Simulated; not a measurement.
# GaAlBSiH6 at 2 levels of theory: results, times and hardware

GaAlBSiH6 has 10 atoms, and is taken here with a charge of +1 and with spin multiplicity 1. A run at the r²SCAN-D4/def2-SVP level (112 basis functions) finished in 2.7 s, on 2 threads of an Intel Xeon Platinum 8259CL (Cascade Lake). Every run below took under ten seconds.

Neighbour distances include: Ga–Al 2.89 Å, Al–Si 2.51 Å, B–Si 1.95 Å, Al–B 2.14 Å. No bond of normal length joins GaAlBSiH4, H and H, which come within 0.87 Å. Single points, computed with an electronic-structure code. Each run used 2 threads of an Intel Xeon Platinum 8259CL (Cascade Lake).
- r²SCAN-D4 (def2-SVP, 112 functions; no search from other starts): 2.7 s; energy −2484.32488 hartree, HOMO–LUMO gap 1.86 eV
- HF (STO-3G, 47 functions): 1.8 s; energy −2452.93748 hartree

No ratio is drawn from the two times, since the runs differ in settings.

The r²SCAN-D4/def2-SVP run was launched with `dft run input.yaml --threads 2 --pin off --max-ram 4350MiB --events-out events.jsonl --progress --plain --runs-dir runs`.

Times are wall-clock times, each measured once on a shared host, where other jobs can slow it. The times of the program are those of a development build of December 2026. Unless noted, its times include a search for a lower state from other starts. The results hold for the settings shown, and need not be converged.
